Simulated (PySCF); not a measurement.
# How long does PBE0 take for C5H13OPSi?

C5H13OPSi (SMILES [SiH3]CP1CCOCC1) has 21 atoms, and is taken here as neutral and with spin multiplicity 1. An NMR calculation at the PBE0/pcSseg-1 level (215 basis functions) took 28 s in PySCF, on 1 thread of an AMD EPYC 9R14 (Zen 4).

Neighbour distances include: C–P 1.85 to 1.86 Å, Si–C 1.89 Å, C–O 1.40 Å, C–C 1.53 Å. NMR calculations, computed with PySCF 2.14.0 (with in-house routines). Settings: pcSseg-1 (215 functions); density fitting. Each run used 1 thread of an AMD EPYC 9R14 (Zen 4).

| Method | Mean C shielding (ppm) | Mean H shielding (ppm) | HOMO–LUMO gap (eV) | Wall time | Notes |
| --- | --- | --- | --- | --- | --- |
| B97-2 | 141.5 | 28.84 | 7.04 | 28 s |  |
| PBE0 | 142.6 | 28.60 | 7.40 | 28 s | continuum solvent, dimethylsulfoxide |

No cost ratio is given, since the runs differ in settings.

Times are wall-clock times, each measured once on a shared host, where other jobs can slow it. The results hold for the settings shown, and need not be converged.
